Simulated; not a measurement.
# Timings for C2H9N2Ta: PBE0, CCSD(T) and more

C2H9N2Ta (SMILES [CH3][Ta]([CH3])(=[NH])[NH2]) has 14 atoms, and is taken here as neutral and with spin multiplicity 3, which need not be its ground state. A run at the CCSD(T)/def2-SVP level (133 basis functions) needed 5.6 min, on 2 threads of an Arm Neoverse V2. Every run below took under ten minutes.

Neighbour distances: Ta–N 1.98 to 1.99 Å, Ta–C 2.16 to 2.17 Å, N–H 1.02 Å, C–H 1.10 to 1.11 Å. Single points, computed with an electronic-structure code. Settings: unrestricted; core potential. Each run used 2 threads of an Arm Neoverse V2.

| Method | Basis | Energy (hartree) | Correlation energy (hartree) | Wall time | Notes |
| --- | --- | --- | --- | --- | --- |
| MP2 | def2-TZVPP (306 functions) | −247.46868 | −1.13634 | 84 s | 4 frozen orbitals |
| CCSD(T) | def2-SVP (133 functions) | −247.04009 | −0.95381 | 5.6 min | 4 frozen orbitals |

No cost ratio is given, since the runs differ in settings.

Another geometry was used too. Neighbour distances: Ta–N 1.77 to 1.98 Å, Ta–C 2.17 Å, N–H 1.01 to 1.02 Å, C–H 1.10 to 1.11 Å. Single point, computed with an electronic-structure code. Settings: def2-SVPD (187 functions); unrestricted; core potential. PBE0 took 42 s on 2 threads of an Arm Neoverse V2. Result: energy −247.68761 hartree.

The CCSD(T)/def2-SVP run was launched with `dft run input.yaml --threads 2 --pin off --max-ram 6090MiB --events-out events.jsonl --progress --plain --runs-dir runs`.

Times are wall-clock times, each measured once on a host shared with other jobs, which makes it rough. The program was a development build of December 2026, and later builds may differ in speed. Unless noted, its times include a search for a lower state from other starts. Results belong to these settings; their convergence is not shown here.
